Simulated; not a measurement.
# W17AlS36 at 3 levels of theory: results, times and hardware

The system is a supercell of composition W17AlS36 with a charge of +1 per cell. A run at the HSE06 level (54 atoms, 1×1×1 shifted k mesh) needed 17 s, on one NVIDIA H100 GPU and 2 threads of an AMD EPYC 7R13 (Zen 3), building on an earlier run.

Cell: 54 atoms, edges of 9.381, 9.381 and 12.165 Å, angles of 90°, 90° and 120°, 17.17 Å³ per atom. Single points with forces, computed with an electronic-structure code. Settings: a 1×1×1 shifted k mesh; no spin polarisation. Hardware for each run: one NVIDIA H100 GPU and 2 threads of an AMD EPYC 7R13 (Zen 3).
- PBE (plane waves to 550 eV with PAW (an earlier set)): 2.9 s; gap 0.15 eV, largest force 0.035 eV/Å
- r²SCAN (plane waves to 500 eV with PAW (an earlier set)): 6.3 s; gap 0.21 eV, largest force 0.329 eV/Å
- HSE06 (plane waves to 420 eV with PAW (an earlier set); started from an earlier run; also populations and analysis of states): 17 s; largest force 0.569 eV/Å

No ratio to PBE is drawn for r²SCAN or HSE06, since the runs differ in settings. At one k point in this cell, the results of HSE06 may be off.

Times are wall-clock times, each measured once on a shared host, where other jobs can slow it. Other jobs may have used the GPU too. The program was a development build of December 2026, and later builds may differ in speed. Gaps lie between the cell's highest filled and lowest empty level on the k mesh. The 1×1×1 mesh is coarse, and a denser one would cost more. Results belong to these settings; their convergence is not shown here.
